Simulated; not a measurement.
# PdBr2 at 10 levels of theory: results, times and hardware

PdBr2 has 3 atoms, and is taken here as neutral and with spin multiplicity 1. A run at the CCSD(T)/def2-TZVPP level (152 basis functions) needed 47 s, on 2 threads of an Intel Xeon Platinum 8488C (Sapphire Rapids), building on an earlier run.

Neighbour distances: Pd–Br 2.30 Å. Single points, run with an electronic-structure code. Settings: no search from other starts; core potential; started from an earlier run. Each run used 2 threads of an Intel Xeon Platinum 8488C (Sapphire Rapids).

| Method | Basis | Energy (hartree) | Correlation energy (hartree) | HOMO–LUMO gap (eV) | Wall time | Notes |
| --- | --- | --- | --- | --- | --- | --- |
| LDA | def2-TZVP (136 functions) | −5268.93869 | – | 0.55 | 0.90 s |  |
| revPBE-D4 | def2-TZVP (136 functions) | −5275.89585 | – | 0.65 | 1.6 s |  |
| r²SCAN-D4 | def2-TZVP (136 functions) | −5276.28170 | – | 0.86 | 2.9 s |  |
| HF | def2-TZVP (136 functions) | −5271.89595 | – | 9.41 | 2.4 s |  |
| BHLYP-D4 | def2-TZVP (136 functions) | −5276.12594 | – | 4.95 | 3.3 s |  |
| PBE0-D4 | def2-TZVP (136 functions) | −5275.65702 | – | 2.80 | 2.6 s |  |
| r²SCANh-D4 | def2-TZVP (136 functions) | −5276.25719 | – | 1.71 | 3.8 s |  |
| MP2 | def2-TZVP (136 functions) | −5272.95153 | −1.05558 | – | 3.6 s | 18 frozen orbitals |
| RPA@PBE | def2-TZVP (136 functions) | −5273.31095 | −1.47738 | – | 3.7 s | 18 frozen orbitals |
| CCSD(T) | def2-TZVPP (152 functions) | −5273.14449 | −1.24493 | – | 47 s | 18 frozen orbitals |

No ratio to LDA/def2-TZVP is drawn for the higher levels, because of different settings or a start from an earlier run.

The CCSD(T)/def2-TZVPP run was launched with `dft run in.yaml --threads 2 --pin off --events-out ev --progress --plain --max-ram 4352MiB`.

Times are wall-clock times, each measured once on a host shared with other jobs, which makes it rough. The times of the program are those of a development build of December 2026. Results belong to these settings; their convergence is not shown here.
